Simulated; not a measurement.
# CHF2OZn at 2 levels of theory: results, times and hardware

CHF2OZn has 6 atoms, and is taken here with a charge of +1 and with spin multiplicity 1. A run at the r²SCAN-D4/def2-SVP level (92 basis functions) finished in 4.5 s, on 1 thread of an Intel Xeon at 2.5 GHz (Skylake/Cascade Lake). Every run below took under ten seconds.

Neighbour distances: Zn–F 1.68 to 1.79 Å, C–O 1.10 Å, C–H 1.09 Å. No bond of normal length joins CHO and ZnF2, which come within 2.00 Å. Single points, computed with an electronic-structure code. Each one ran with 1 thread of an Intel Xeon at 2.5 GHz (Skylake/Cascade Lake).

| Method | Basis | Energy (hartree) | HOMO–LUMO gap (eV) | Wall time | Notes |
| --- | --- | --- | --- | --- | --- |
| r²SCAN-D4 | def2-SVP (92 functions) | −2092.03045 | 3.55 | 4.5 s | no search from other starts |
| HF | STO-3G (39 functions) | −2064.95652 | – | 4.2 s |  |

No cost ratio is given, since the runs differ in settings.

The r²SCAN-D4/def2-SVP run was launched with `dft run input.yaml --threads 1 --pin off --max-ram 2610MiB --events-out events.jsonl --progress --plain --runs-dir runs`.

Each time is the wall time of a single run on a shared host, where other jobs can slow it. The times of the program are those of a development build of December 2026. Unless noted, its times include a search for a lower state from other starts. The results hold for the settings shown, and need not be converged.
